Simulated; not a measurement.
# How long does PBE0 take for MoH2O2Cl3F?

MoH2O2Cl3F has 9 atoms, and is taken here with a charge of +1 and with spin multiplicity 2. A run at the PBE0/def2-SVPD level (200 basis functions) needed 1.7 min, on 2 threads of an Arm Neoverse V1. Every run below took under five minutes.

Neighbour distances: Mo–Cl 2.32 to 2.33 Å, Mo–F 1.85 Å, Mo–O 1.82 Å, O–H 0.97 Å. Single point, computed with an electronic-structure code. Settings: def2-SVPD (200 functions); unrestricted; core potential. PBE0 took 1.7 min on 2 threads of an Arm Neoverse V1. Result: energy −1698.76384 hartree.

Another geometry was used too. Neighbour distances: Mo–Cl 2.26 to 2.35 Å, Mo–F 1.87 Å, Mo–O 1.84 to 1.85 Å, O–H 0.97 Å. Single point with forces, run with an electronic-structure code. Settings: def2-TZVP (256 functions); unrestricted; core potential. RPBE took 73 s on 4 threads of an Arm Neoverse V2. Result: energy −1700.19623 hartree.

The PBE0/def2-SVPD run was launched with `dft run input.yaml --threads 2 --pin off --max-ram 6090MiB --events-out events.jsonl --progress --plain --runs-dir runs`.

Times are wall-clock times, each measured once on a host shared with other jobs, which makes it rough. The times of the program are those of a development build of December 2026. Unless noted, its times include a search for a lower state from other starts. Results belong to these settings; their convergence is not shown here.
